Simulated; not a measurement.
# The cost of calculations on CsSn4

The system is a crystal of composition CsSn4. A run at the r²SCAN level (5 atoms, 8×8×8 k mesh) needed 49 s, on 1 thread of an Arm Neoverse V2.

Cell: 5 atoms, space group I4/mmm, edges of 7.727 Å, angles of 140.8°, 140.8° and 56.7°, 36.63 Å³ per atom. Single points with forces and stress, run with an electronic-structure code. Settings: an 8×8×8 k mesh; no spin polarisation. Hardware for each run: 1 thread of an Arm Neoverse V2.
- PBE (plane waves to 420 eV with PAW; also bands on a path, DOS, Bader charges, populations and fields on a grid): 2.0 min; no gap, pressure 0.0 GPa, largest force 0.002 eV/Å
- r²SCAN (plane waves to 500 eV with PAW): 49 s; no gap, pressure −0.9 GPa, largest force 0.206 eV/Å

No ratio is drawn from the two times, since the runs differ in settings.

The r²SCAN run was launched with `dft run input.yaml --threads 1 --pin off --max-ram 2560MiB --backend cpu --events-out ev --progress --plain --runs-dir out`.

Times are wall-clock times, each measured once on a shared host, where other jobs can slow it. The program was a development build of December 2026, and later builds may differ in speed. Results belong to these settings; their convergence is not shown here.
